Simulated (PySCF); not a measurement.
# The cost of calculations on C8H12

C8H12 (SMILES C=CC=C(C)C1CC1) has 20 atoms, and is taken here as neutral and with spin multiplicity 1. An NMR calculation at the CAM-B3LYP/pcSseg-1 level (196 basis functions) finished in 37 s in PySCF, on 1 thread of an Intel Xeon Platinum 8488C (Sapphire Rapids). Every run below took under a minute.

Neighbour distances: C–C 1.33 to 1.51 Å, C–H 1.08 to 1.09 Å. NMR calculations, computed with PySCF 2.14.0 (with in-house routines). Settings: pcSseg-1 (196 functions); density fitting. Each one ran with 1 thread of an Intel Xeon Platinum 8488C (Sapphire Rapids).
- BP86 (continuum solvent, methanol): 25 s; mean C shielding 106.7 ppm, mean H shielding 28.82 ppm, HOMO–LUMO gap 3.69 eV
- CAM-B3LYP (continuum solvent, cyclohexane): 37 s; mean C shielding 108.5 ppm, mean H shielding 29.00 ppm, HOMO–LUMO gap 7.86 eV

No ratio is drawn from the two times, since the runs differ in settings.

Each time is the wall time of a single run on a shared host, where other jobs can slow it. Results belong to these settings; their convergence is not shown here.
